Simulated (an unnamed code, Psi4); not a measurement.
The cost of calculations on GeH4Se

GeH4Se (SMILES [GeH3][SeH]) has 6 atoms, and is taken here as neutral and with spin multiplicity 1. A run at the CCSD(T)/def2-TZVPP level (152 basis functions) needed 31 s in the unnamed code, on 4 threads of an Arm Neoverse N1.

Neighbour distances: Ge–Se 2.36 Å, Se–H 1.47 Å, Ge–H 1.53 to 1.54 Å. Single points, computed with the unnamed code. Each run used 4 threads of an Arm Neoverse N1.

Method     Basis                       Energy (hartree)  Correlation energy (hartree)  HOMO–LUMO gap (eV)  Dipole (D)  Wall time  Notes
LDA        def2-TZVPP (152 functions)  −4474.35319       –                             4.49                –           0.85 s
revPBE-D4  def2-TZVPP (152 functions)  −4480.62598       –                             4.65                –           1.3 s
B97M-V     def2-TZVPP (152 functions)  −4480.15132       –                             5.23                –           6.5 s
r²SCAN-D4  def2-TZVPP (152 functions)  −4480.95409       –                             5.16                1.12        3.8 s      also forces
HSE06-D4   def2-TZVPP (152 functions)  −4480.43215       –                             5.86                –           2.3 s
PBE0-D4    def2-TZVPP (152 functions)  −4480.42936       –                             6.63                –           2.5 s
ωB97X-V    def2-TZVPP (152 functions)  −4480.56410       –                             10.97               –           5.5 s
PBE-QIDH   def2-TZVPP (152 functions)  −4479.78294       –                             –                   –           3.7 s      18 frozen orbitals
MP2        def2-QZVPP (298 functions)  −4478.75755       −1.10936                      –                   –           12 s       18 frozen orbitals
RPA@PBE    def2-TZVPP (152 functions)  −4478.37893       −0.86789                      –                   –           2.8 s      18 frozen orbitals
CCSD(T)    def2-TZVPP (152 functions)  −4478.14119       −0.58288                      –                   –           31 s       18 frozen orbitals

With matching settings and hardware, PBE-QIDH/def2-TZVPP took about 2.8 times as long as revPBE-D4/def2-TZVPP, RPA@PBE/def2-TZVPP about 2.1 times and CCSD(T)/def2-TZVPP about 24 times. No ratio to revPBE-D4/def2-TZVPP is drawn for r²SCAN-D4/def2-TZVPP or MP2/def2-QZVPP, since the runs differ in settings.

Neighbour distances: Ge–Se 2.36 Å, Se–H 1.47 Å, Ge–H 1.53 to 1.54 Å. Single points, computed with Psi4 1.11. Settings: density fitting. Hardware for each run: 2 threads of an Intel Xeon 6975P-C (Granite Rapids).

Method     Basis                       Energy (hartree)  Correlation energy (hartree)  HOMO–LUMO gap (eV)  Dipole (D)  Notes
PBE-D4     def2-TZVPP (152 functions)  −4480.29297       –                             4.61                1.03
r²SCAN-D4  def2-TZVPP (152 functions)  −4480.95355       –                             5.16                1.12
B3LYP-D4   def2-TZVPP (152 functions)  −4481.06991       –                             6.12                1.07
MP2        def2-QZVPP (298 functions)  −4478.75724       −1.10912                      –                   –           18 frozen orbitals; density fitting for correlation
CCSD(T)    def2-TZVPP (152 functions)  −4478.14157       −0.58334                      –                   –           18 frozen orbitals; density fitting for correlation

No ratio to PBE-D4/def2-TZVPP is drawn for the higher levels, since the runs differ in settings.

The CCSD(T)/def2-TZVPP (unnamed code) run was launched with:
    dft run in.yaml --threads 4 --pin off --events-out ev --progress --plain --max-ram 10444MiB

Each time is the wall time of a single run on a shared host, where other jobs can slow it. The unnamed code was a development build of December 2026, and later builds may differ in speed. Unless noted, its times include a search for a lower state from other starts. Results belong to these settings; their convergence is not shown here.
